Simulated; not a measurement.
# Ge5Te5 at 3 levels of theory: results, times and hardware

Ge5Te5 has 10 atoms, and is taken here as neutral and with spin multiplicity 1. A run at the PBE0-D4/def2-SVP level (290 basis functions) needed 39 s, on 4 threads of an Arm Neoverse V1, building on an earlier run.

Neighbour distances: Ge–Te 2.40 to 3.04 Å, Ge–Ge 2.46 to 2.49 Å. Single points, computed with an electronic-structure code. Settings: def2-SVP (290 functions); no search from other starts; core potential; started from an earlier run. Hardware for each run: 4 threads of an Arm Neoverse V1.
- PBE-D4 (also forces): 15 s; energy −11722.60382 hartree, HOMO–LUMO gap 0.90 eV, dipole 5.04 D
- r²SCAN-D4: 32 s; energy −11724.64456 hartree, HOMO–LUMO gap 1.05 eV
- PBE0-D4: 39 s; energy −11722.91986 hartree, HOMO–LUMO gap 2.13 eV

No ratio to PBE-D4 is drawn for r²SCAN-D4 or PBE0-D4, since the runs differ in settings.

The PBE0-D4 run was launched with `dft run in.yaml --threads 4 --pin off --events-out ev --progress --plain --max-ram 6963MiB`.

Each time is the wall time of a single run on a host shared with other jobs, which makes it rough. The program was a development build of December 2026, and later builds may differ in speed. The results hold for the settings shown, and need not be converged.
